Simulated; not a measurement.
# How long does r²SCAN50 take for CH6FNOSn?

CH6FNOSn has 11 atoms, and is taken here with a charge of +1 and with spin multiplicity 2. A run at the r²SCAN50/def2-TZVPD level (264 basis functions) needed 29 s, on 4 threads of an Intel Xeon Platinum 8488C (Sapphire Rapids).

Neighbour distances include: Sn–F 1.94 Å, Sn–O 1.95 Å, Sn–N 2.00 Å, Sn–C 2.11 Å. Single point, computed with an electronic-structure code. Settings: def2-TZVPD (264 functions); unrestricted; core potential. r²SCAN50 took 29 s on 4 threads of an Intel Xeon Platinum 8488C (Sapphire Rapids). Result: energy −485.48248 hartree.

Another geometry was used too. Neighbour distances include: Sn–F 2.12 Å, Sn–O 2.05 Å, Sn–N 2.01 Å, Sn–C 1.82 Å. No bond of normal length joins CH5FNOSn and H, which come within 1.41 Å. The geometry need not be a minimum. Single point with forces, run with an electronic-structure code. Settings: def2-mTZVP (135 functions); unrestricted; core potential. revPBE-D3(BJ)-ATM took 10 s on 4 threads of an Intel Xeon Platinum 8488C (Sapphire Rapids). Result: energy −485.41509 hartree.

The r²SCAN50/def2-TZVPD run was launched with `dft run in.yaml --threads 4 --pin off --events-out ev --progress --plain --max-ram 10444MiB`.

Times are wall-clock times, each measured once on a shared host, where other jobs can slow it. The times of the program are those of a development build of December 2026. Unless noted, its times include a search for a lower state from other starts. The results hold for the settings shown, and need not be converged.
